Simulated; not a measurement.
Timings for C4H5BN2O: r²SCAN, CCSD(T) and more

C4H5BN2O (SMILES Bc1cc(C=O)n[nH]1) has 13 atoms, and is taken here as neutral and with spin multiplicity 1. A run at the CCSD(T)/def2-SVP level (137 basis functions) finished in 41 s, on 2 threads of an Intel Xeon at 2.7 GHz. Every run below took under a minute.

Neighbour distances include: C–O 1.21 Å, N–N 1.30 Å, C–N 1.34 to 1.38 Å, C–C 1.40 to 1.47 Å. Single points, run with an electronic-structure code. Each one ran with 2 threads of an Intel Xeon at 2.7 GHz.

Method   Basis                       Energy (hartree)  Correlation energy (hartree)  Wall time  Notes
MP2      def2-TZVPP (318 functions)  −364.27583        −1.35106                      16 s       8 frozen orbitals
CCSD(T)  def2-SVP (137 functions)    −363.69545        −1.18436                      41 s       8 frozen orbitals

No cost ratio is given, since the runs differ in settings.

Another geometry was used too. Neighbour distances include: C–O 1.20 Å, N–N 1.30 Å, C–N 1.34 to 1.37 Å, C–C 1.39 to 1.46 Å. Single point, computed with an electronic-structure code. Settings: def2-SVP (137 functions); no search from other starts. r²SCAN-D4 took 4.5 s on 2 threads of an Intel Xeon at 2.7 GHz. Result: energy −364.49441 hartree, HOMO–LUMO gap 3.02 eV.

The CCSD(T)/def2-SVP run was launched with:
    dft run input.yaml --threads 2 --pin off --max-ram 5220MiB --events-out events.jsonl --progress --plain --runs-dir runs

Each time is the wall time of a single run on a host shared with other jobs, which makes it rough. The times of the program are those of a development build of December 2026. Unless noted, its times include a search for a lower state from other starts. Results belong to these settings; their convergence is not shown here.
